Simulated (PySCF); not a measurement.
# How long does PBE0 take for C5H5GeNO?

C5H5GeNO (SMILES N#[C][GeH2][c]1ccco1) has 13 atoms, and is taken here as neutral and with spin multiplicity 1. A TDDFT calculation at the PBE0/def2-SVPD level (221 basis functions) took 36 s in PySCF, on 1 thread of an Intel Xeon Platinum 8488C (Sapphire Rapids). Every run below took under a minute.

Neighbour distances include: Ge–C 1.92 to 1.93 Å, C–O 1.34 to 1.35 Å, C–N 1.14 Å, C–C 1.36 to 1.41 Å. TDDFT calculations with polarisability, computed with PySCF 2.14.0 (with in-house routines). Settings: def2-SVPD (221 functions); density fitting. Hardware for each run: 1 thread of an Intel Xeon Platinum 8488C (Sapphire Rapids).

| Method | Lowest singlet excitation (eV) | HOMO–LUMO gap (eV) | Wall time | Notes |
| --- | --- | --- | --- | --- |
| BP86 | 5.08 | 4.52 | 36 s | 1 singlet; Tamm–Dancoff |
| PBE0 | 5.75 | 6.43 | 36 s | 6 singlets and 2 triplets |

No cost ratio is given, since the runs differ in settings.

Each time is the wall time of a single run on a host shared with other jobs, which makes it rough. The results hold for the settings shown, and need not be converged.
